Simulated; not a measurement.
# How long does PBE0 take for C4H7BrO?

C4H7BrO (SMILES CC(C)C(=O)Br) has 13 atoms, and is taken here as neutral and with spin multiplicity 3, which need not be its ground state. A run at the PBE0/def2-SVPD level (200 basis functions) took 15 s, on 4 threads of an Arm Neoverse V1. Every run below took under a minute.

Neighbour distances: C–Br 2.02 Å, C–O 1.19 Å, C–C 1.52 to 1.54 Å, C–H 1.11 Å. Single point, run with an electronic-structure code. Settings: def2-SVPD (200 functions); unrestricted. PBE0 took 15 s on 4 threads of an Arm Neoverse V1. Result: energy −2804.84053 hartree.

Another geometry was used too. Neighbour distances: C–Br 1.98 Å, C–O 1.18 Å, C–C 1.49 to 1.53 Å, C–H 1.09 Å. Single point, computed with an electronic-structure code. Settings: def2-SVP (137 functions); unrestricted; no search from other starts. r²SCAN-D4 took 4.5 s on 4 threads of an Arm Neoverse V1. Result: energy −2805.24729 hartree.

The PBE0/def2-SVPD run was launched with `dft run input.yaml --threads 4 --pin off --max-ram 7830MiB --events-out events.jsonl --progress --plain --runs-dir runs`.

Times are wall-clock times, each measured once on a host shared with other jobs, which makes it rough. The program was a development build of December 2026, and later builds may differ in speed. Unless noted, its times include a search for a lower state from other starts. The results hold for the settings shown, and need not be converged.
